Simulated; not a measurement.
The cost of calculations on C3InN3O3

C3InN3O3 has 10 atoms, and is taken here with a charge of +1 and with spin multiplicity 2. A run at the CCSD(T)/def2-TZVPP level (329 basis functions) took 3.8 min, on one NVIDIA H100 GPU and 2 threads of an AMD EPYC 7R13 (Zen 3). Every run below took under five minutes.

Neighbour distances: In–N 2.00 Å, C–O 1.16 Å, C–N 1.21 Å. Single points, run with an electronic-structure code. Settings: unrestricted; core potential. Each one ran with one NVIDIA H100 GPU and 2 threads of an AMD EPYC 7R13 (Zen 3).

Method     Basis                       Energy (hartree)  Correlation energy (hartree)  Wall time  Notes
PBE-D4     def2-TZVPP (329 functions)  −693.78860        –                             41 s
r²SCAN-D4  def2-TZVPP (329 functions)  −694.12929        –                             72 s
B3LYP-D4   def2-TZVPP (329 functions)  −694.36605        –                             89 s
PBE0-D4    def2-TZVPP (329 functions)  −693.73629        –                             67 s
ωB97M-V    def2-TZVPP (329 functions)  −694.09259        –                             92 s
B2PLYP     def2-TZVPP (329 functions)  −693.71820        –                             56 s       13 frozen orbitals
MP2        def2-QZVPP (595 functions)  −692.91283        −2.18934                      88 s       13 frozen orbitals
CCSD(T)    def2-TZVPP (329 functions)  −692.67647        −1.97579                      3.8 min    13 frozen orbitals

No ratio to PBE-D4/def2-TZVPP is drawn for the higher levels, because of different settings or searches for a lower state. ⟨S²⟩ of the unrestricted determinant reaches 0.91, against 0.75 for a pure spin state.

The CCSD(T)/def2-TZVPP run was launched with:
    dft run in.yaml --threads 2 --pin off --events-out ev --progress --plain --max-ram 32768MiB --backend cuda --devices 0, --max-vram 18GiB

Each time is the wall time of a single run on a shared host, where other jobs can slow it. Other jobs may have used the GPU too. The program was a development build of December 2026, and later builds may differ in speed. Unless noted, its times include a search for a lower state from other starts. Results belong to these settings; their convergence is not shown here.
